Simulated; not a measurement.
# How long does r²SCAN take for AlBSiH3?

AlBSiH3 (SMILES B#[Si][AlH3-]) has 6 atoms, and is taken here with a charge of −1 and with spin multiplicity 1. A run at the r²SCAN-D4/def2-SVPD level (92 basis functions) finished in 3.6 s, on 1 thread of an Intel Xeon Platinum 8259CL (Cascade Lake). Every run below took under ten seconds.

Neighbour distances: Al–Si 2.40 Å, B–Si 1.80 Å, Al–H 1.65 to 1.66 Å. Single points, run with an electronic-structure code. Each run used 1 thread of an Intel Xeon Platinum 8259CL (Cascade Lake).

| Method | Basis | Energy (hartree) | Wall time | Notes |
| --- | --- | --- | --- | --- |
| r²SCAN-D4 | def2-SVPD (92 functions) | −558.14704 | 3.6 s | no search from other starts |
| HF | STO-3G (26 functions) | −550.27165 | 0.36 s |  |

No ratio is drawn from the two times, since the runs differ in settings.

The r²SCAN-D4/def2-SVPD run was launched with `dft run input.yaml --threads 1 --pin off --max-ram 2610MiB --events-out events.jsonl --progress --plain --runs-dir runs`.

Times are wall-clock times, each measured once on a host shared with other jobs, which makes it rough. The program was a development build of December 2026, and later builds may differ in speed. Unless noted, its times include a search for a lower state from other starts. Results belong to these settings; their convergence is not shown here.
